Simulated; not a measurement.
CH6AlGaSn at 2 levels of theory: results, times and hardware

CH6AlGaSn has 10 atoms, and is taken here as neutral and with spin multiplicity 1. A run at the r²SCAN-D4/def2-SVP level (120 basis functions) took 4.2 s, on 2 threads of an Arm Neoverse V1. Every run below took under ten seconds.

Neighbour distances include: Ga–Sn 2.96 Å, Ga–Al 2.90 Å, Ga–C 2.10 Å, Al–C 1.97 Å. No bond of normal length joins CH5AlGaSn and H, which come within 2.02 Å. Single points, run with an electronic-structure code. Each run used 2 threads of an Arm Neoverse V1.

Method     Basis                     Energy (hartree)  Wall time  Notes
r²SCAN-D4  def2-SVP (120 functions)  −2422.88209       4.2 s      no search from other starts; core potential
HF         STO-3G (65 functions)     −8143.84576       3.9 s

No cost ratio is given, since the runs differ in settings.

The r²SCAN-D4/def2-SVP run was launched with:
    dft run input.yaml --threads 2 --pin off --max-ram 4350MiB --events-out events.jsonl --progress --plain --runs-dir runs

Times are wall-clock times, each measured once on a host shared with other jobs, which makes it rough. The program was a development build of December 2026, and later builds may differ in speed. Unless noted, its times include a search for a lower state from other starts. Results belong to these settings; their convergence is not shown here.
